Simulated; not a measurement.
# Timings for CaSi3: PBE, PBE0 and more

CaSi3 has 4 atoms, and is taken here as neutral and with spin multiplicity 3, which need not be its ground state. A run at the PBE0-D4/def2-TZVPD level (165 basis functions) took 15 s, on 4 threads of an Arm Neoverse V1. Every run below took under a minute.

Neighbour distances: Ca–Si 2.86 Å, Si–Si 2.28 to 2.36 Å. Single points, run with an electronic-structure code. Settings: def2-TZVPD (165 functions); unrestricted; no search from other starts. Hardware for each run: 4 threads of an Arm Neoverse V1.
- PBE-D4 (started from an earlier run): 4.7 s; energy −1545.36201 hartree
- r²SCAN-D4 (started from an earlier run): 13 s; energy −1545.89088 hartree
- PBE0-D4: 15 s; energy −1545.47388 hartree

No ratio to PBE-D4 is drawn for r²SCAN-D4 or PBE0-D4, because of different settings or a start from an earlier run.

The PBE0-D4 run was launched with `dft run in.yaml --threads 4 --pin off --events-out ev --progress --plain --max-ram 3916MiB`.

Each time is the wall time of a single run on a host shared with other jobs, which makes it rough. The times of the program are those of a development build of December 2026. Results belong to these settings; their convergence is not shown here.
